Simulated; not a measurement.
# How long does CCSD(T) take for C4H4BClS?

C4H4BClS (SMILES SB1C=CC(Cl)=C1) has 11 atoms, and is taken here as neutral and with spin multiplicity 1. A run at the CCSD(T)/def2-SVP level (126 basis functions) finished in 18 s, on 2 threads of an Intel Xeon Platinum 8488C (Sapphire Rapids). Every run below took under a minute.

Neighbour distances include: C–Cl 1.73 Å, B–S 1.78 Å, C–C 1.35 to 1.51 Å, B–C 1.57 to 1.59 Å. Single points, computed with an electronic-structure code. Each one ran with 2 threads of an Intel Xeon Platinum 8488C (Sapphire Rapids).

| Method | Basis | Energy (hartree) | Correlation energy (hartree) | Wall time | Notes |
| --- | --- | --- | --- | --- | --- |
| MP2 | def2-TZVPP (295 functions) | −1036.67442 | −1.07877 | 13 s | 15 frozen orbitals |
| CCSD(T) | def2-SVP (126 functions) | −1036.05792 | −0.95250 | 18 s | 15 frozen orbitals |

No ratio is drawn from the two times, since the runs differ in settings.

Another geometry was used too. Neighbour distances include: C–Cl 1.71 Å, B–S 1.76 Å, C–C 1.34 to 1.48 Å, B–C 1.56 to 1.58 Å. Single point, run with an electronic-structure code. Settings: def2-SVP (126 functions); no search from other starts. r²SCAN-D4 took 2.1 s on 2 threads of an Intel Xeon Platinum 8488C (Sapphire Rapids). Result: energy −1037.50541 hartree, HOMO–LUMO gap 2.31 eV.

The CCSD(T)/def2-SVP run was launched with `dft run input.yaml --threads 2 --pin off --max-ram 5220MiB --events-out events.jsonl --progress --plain --runs-dir runs`.

Each time is the wall time of a single run on a shared host, where other jobs can slow it. The times of the program are those of a development build of December 2026. Unless noted, its times include a search for a lower state from other starts. Results belong to these settings; their convergence is not shown here.
